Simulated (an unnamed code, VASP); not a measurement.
What r²SCAN cost for Ta10

The system is an interface cell of composition Ta10. A relaxation of the atoms and part of the cell at the r²SCAN level (10 atoms, 9×9×5 k mesh) took 4.0 min in the unnamed code, on 4 threads of an Intel Xeon Platinum 8259CL (Cascade Lake).

Starting cell: 10 atoms, edges of 4.674, 4.674 and 11.932 Å, angles of 90°, 90° and 120°. Relaxation of the atoms and part of the cell, computed with the unnamed code. Further output: fields on a grid. Settings: plane waves to 500 eV with PAW (an earlier set); a 9×9×5 k mesh; no spin polarisation. r²SCAN took 4.0 min on 4 threads of an Intel Xeon Platinum 8259CL (Cascade Lake). Result: no gap.

Another structure of this composition: 10 atoms, edges of 2.874, 4.694 and 13.606 Å, angles of 90°. Single point with forces and stress, computed with VASP 6.6.1. Settings: plane waves to 400 eV with PAW (Ta_pv); a 12×8×5 k mesh; no spin polarisation; PBE. Result: no gap.

The r²SCAN run was launched with:
    dft run input.yaml --threads 4 --pin off --max-ram 10240MiB --backend cpu --events-out ev --progress --plain --runs-dir out

Times are wall-clock times, each measured once on a host shared with other jobs, which makes it rough. The unnamed code was a development build of December 2026, and later builds may differ in speed. Results belong to these settings; their convergence is not shown here.
